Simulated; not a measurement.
CH3SSi at 6 levels of theory: results, times and hardware

CH3SSi has 6 atoms, and is taken here with a charge of +1 and with spin multiplicity 1. A run at the CCSD(T)/def2-TZVPP level (157 basis functions) needed 12 s, on 2 threads of an Intel Xeon Platinum 8559C (Emerald Rapids). Every run below took under a minute.

Neighbour distances include: Si–S 2.31 Å, C–S 1.83 Å, Si–C 1.87 Å, S–H 1.35 Å. Single points, computed with an electronic-structure code. Settings: def2-TZVPP (157 functions). Hardware for each run: 2 threads of an Intel Xeon Platinum 8559C (Emerald Rapids).

Method     Energy (hartree)  Correlation energy (hartree)  HOMO–LUMO gap (eV)  Wall time  Notes
PBE-D4     −726.94419        –                             –                   1.5 s
r²SCAN-D4  −727.22755        –                             –                   2.4 s
B3LYP-D4   −727.35484        –                             –                   2.0 s
PBE0-D4    −727.00383        –                             4.94                1.8 s
ωB97M-V    −727.25222        –                             –                   4.8 s
CCSD(T)    −726.30076        −0.48859                      –                   12 s       11 frozen orbitals

With matching settings and hardware, r²SCAN-D4 took about 1.7 times as long as PBE-D4, ωB97M-V about 3.3 times and CCSD(T) about 7.9 times.

The CCSD(T) run was launched with:
    dft run in.yaml --threads 2 --pin off --events-out ev --progress --plain --max-ram 4352MiB

Each time is the wall time of a single run on a host shared with other jobs, which makes it rough. The times of the program are those of a development build of December 2026. Unless noted, its times include a search for a lower state from other starts. Results belong to these settings; their convergence is not shown here.
